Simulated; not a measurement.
# CH4FNS: results and run times by method

CH4FNS (SMILES CS(=N)F) has 8 atoms, and is taken here as neutral and with spin multiplicity 1. A run at the r²SCAN-D4/def2-SVP level (80 basis functions) needed 1.1 s, on 2 threads of an Arm Neoverse V1.

Neighbour distances include: S–F 1.76 Å, N–S 1.51 Å, C–S 1.84 Å, N–H 1.01 Å. Single points, computed with an electronic-structure code. Each one ran with 2 threads of an Arm Neoverse V1.
- r²SCAN-D4 (def2-SVP, 80 functions; no search from other starts): 1.1 s; energy −592.82584 hartree
- HF (STO-3G, 28 functions): 0.10 s; energy −584.45959 hartree

No cost ratio is given, since the runs differ in settings.

The r²SCAN-D4/def2-SVP run was launched with `dft run input.yaml --threads 2 --pin off --max-ram 4350MiB --events-out events.jsonl --progress --plain --runs-dir runs`.

Each time is the wall time of a single run on a shared host, where other jobs can slow it. The times of the program are those of a development build of December 2026. Unless noted, its times include a search for a lower state from other starts. Results belong to these settings; their convergence is not shown here.
